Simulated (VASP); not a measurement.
Ta3Os: results and run times by method

The system is a crystal of composition Ta3Os. A relaxation of cell and atoms at the r²SCAN level (4 atoms, 12×12×12 k mesh) needed 26 min in VASP, with 1 MPI rank on an AMD EPYC (Zen 5).

Starting cell: 4 atoms, space group Fm-3m, edges of 4.558 Å, angles of 60°, 16.74 Å³ per atom. Relaxations of cell and atoms, computed with VASP 6.6.1. Settings: no spin polarisation.

Method  Basis                    k mesh    Relaxed volume (Å³/atom)  Gap (eV)  Wall time  Hardware
LDA     PAW (Os, Ta_pv), 600 eV  6×6×6     16.14                     none      2.3 min    1 MPI rank, AMD EPYC (Zen 3)
PBEsol  PAW (Os, Ta_pv), 600 eV  6×6×6     16.42                     none      39 s       1 MPI rank, Intel Xeon 6975P-C (Granite Rapids)
r²SCAN  PAW (Os, Ta_pv), 660 eV  12×12×12  16.72                     none      26 min     1 MPI rank, AMD EPYC (Zen 5)

No ratio to LDA is drawn for r²SCAN, since the runs differ in hardware and settings. The time of r²SCAN includes a first relaxation with PBE, which took 4.7 min.

Each step of the r²SCAN run was launched with:
    mpirun -np 1 vasp_std > vasp.out

Each time is the wall time of a single run on a host shared with other jobs, which makes it rough. Results belong to these settings; their convergence is not shown here.
